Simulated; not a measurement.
# CHBSi2 at 2 levels of theory: results, times and hardware

CHBSi2 (SMILES [Si]=BC#[SiH]) has 5 atoms, and is taken here as neutral and with spin multiplicity 3, which need not be its ground state. A run at the r²SCAN-D4/def2-SVP level (69 basis functions) took 8.2 s, on 1 thread of an Intel Xeon at 2.5 GHz (Skylake/Cascade Lake).

Neighbour distances: Si–C 1.74 Å, B–Si 1.88 Å, B–C 1.37 Å, Si–H 1.47 Å. Single points, run with an electronic-structure code. Settings: unrestricted. Hardware for each run: 1 thread of an Intel Xeon at 2.5 GHz (Skylake/Cascade Lake).

| Method | Basis | Energy (hartree) | Wall time | Notes |
| --- | --- | --- | --- | --- |
| r²SCAN-D4 | def2-SVP (69 functions) | −642.00823 | 8.2 s | no search from other starts |
| HF | STO-3G (29 functions) | −633.30145 | 7.2 s |  |

No ratio is drawn from the two times, since the runs differ in settings. ⟨S²⟩ of the unrestricted determinant reaches 2.95, against 2.00 for a pure spin state. A busy host probably lengthened the run of HF/STO-3G.

The r²SCAN-D4/def2-SVP run was launched with `dft run input.yaml --threads 1 --pin off --max-ram 2610MiB --events-out events.jsonl --progress --plain --runs-dir runs`.

Each time is the wall time of a single run on a shared host, where other jobs can slow it. The program was a development build of December 2026, and later builds may differ in speed. Unless noted, its times include a search for a lower state from other starts. Results belong to these settings; their convergence is not shown here.
